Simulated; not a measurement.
# What PBE and PBE0 cost for Zn8H22S8

Zn8H22S8 has 38 atoms, and is taken here with a charge of −1 and with spin multiplicity 2. A run at the PBE0-D4/def2-SVP level (502 basis functions) needed 15 s, on one NVIDIA H100 GPU and 2 threads of an AMD EPYC 7R13 (Zen 3). Every run below took under a minute.

Neighbour distances include: Zn–Zn 2.73 to 2.74 Å, Zn–S 2.35 to 2.54 Å, Zn–H 1.54 to 1.61 Å, S–H 1.36 to 1.38 Å. No bond of normal length joins Zn8H20S8 and H2, which come within 2.24 Å. Single points, computed with an electronic-structure code. Settings: def2-SVP (502 functions); unrestricted; no search from other starts; density fitting. Each one ran with one NVIDIA H100 GPU and 2 threads of an AMD EPYC 7R13 (Zen 3).
- PBE-D4 (started from an earlier run): 12 s; energy −17427.51833 hartree
- PBE0-D4: 15 s; energy −17428.03229 hartree
- r²SCANh-D4 (started from an earlier run): 17 s; energy −17430.69171 hartree

No ratio to PBE-D4 is drawn for PBE0-D4 or r²SCANh-D4, because of different settings or a start from an earlier run. The highest filled level lies above zero in at least one run, where the extra charge is then held only by the finite basis.

The PBE0-D4 run was launched with `dft run in.yaml --threads 2 --pin off --events-out ev --progress --plain --max-ram 32768MiB --backend cuda --devices 0, --max-vram 18GiB`.

Times are wall-clock times, each measured once on a host shared with other jobs, which makes it rough. Other jobs may have used the GPU too. The times of the program are those of a development build of December 2026. Results belong to these settings; their convergence is not shown here.
